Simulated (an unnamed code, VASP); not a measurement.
# How long does r²SCAN take for CrRu2Si2?

The system is a crystal of composition CrRu2Si2. A relaxation of cell and atoms at the r²SCAN level (5 atoms, 8×8×8 k mesh) finished in 5.1 min in the unnamed code, on 1 thread of an Arm Neoverse V2.

Starting cell: 5 atoms, space group I4/mmm, edges of 5.327 Å, angles of 136.4°, 136.4° and 63.4°, 14.21 Å³ per atom. Relaxation of cell and atoms, computed with the unnamed code. Further output: populations. Settings: plane waves to 500 eV with PAW; an 8×8×8 k mesh; spin-polarised. r²SCAN took 5.1 min on 1 thread of an Arm Neoverse V2. Result: relaxed volume 15.37 Å³/atom, no gap, net moment 4.13 μB.

Another cell: 5 atoms, space group I4/mmm, edges of 5.407 Å, angles of 136°, 136° and 63.9°, 15.03 Å³ per atom. Single point with forces, stress and populations, run with VASP 6.6.1. Settings: plane waves to 500 eV with PAW (Cr_pv, Ru_pv, Si); an 8×8×8 k mesh; spin-polarised; PBEsol. Result: no gap, pressure 0.1 GPa, net moment 3.83 μB.

The r²SCAN run was launched with `dft run input.yaml --threads 1 --pin off --max-ram 2560MiB --backend cpu --events-out ev --progress --plain --runs-dir out`.

Each time is the wall time of a single run on a host shared with other jobs, which makes it rough. The times of the unnamed code are those of a development build of December 2026. With spin, its times can include a search for a lower state. Some runs may not have reached the lowest state. The results hold for the settings shown, and need not be converged.
